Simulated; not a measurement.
# How long does r²SCAN take for Cs3LuO3?

The system is a crystal of composition Cs3LuO3. A run at the r²SCAN level (7 atoms, 8×8×4 k mesh) took 69 s, on 1 thread of an Arm Neoverse V1. Every run below took under five minutes.

Cell: 7 atoms, space group P4/mmm, edges of 4.080, 4.080 and 12.707 Å, angles of 90°, 30.21 Å³ per atom. Single points with forces and stress, computed with an electronic-structure code. Settings: an 8×8×4 k mesh; no spin polarisation. Hardware for each run: 1 thread of an Arm Neoverse V1.

| Method | Basis | Gap (eV) | Pressure (GPa) | Largest force (eV/Å) | Wall time | Notes |
| --- | --- | --- | --- | --- | --- | --- |
| PBE | PAW, 420 eV | none | 0.0 | 0.002 | 2.7 min | also bands on a path, DOS, Bader charges and populations |
| r²SCAN | PAW, 500 eV | none | −1.0 | 0.269 | 69 s |  |

No cost ratio is given, since the runs differ in settings.

The r²SCAN run was launched with `dft run input.yaml --threads 1 --pin off --max-ram 2560MiB --backend cpu --events-out ev --progress --plain --runs-dir out`.

Each time is the wall time of a single run on a host shared with other jobs, which makes it rough. The times of the program are those of a development build of December 2026. The results hold for the settings shown, and need not be converged.
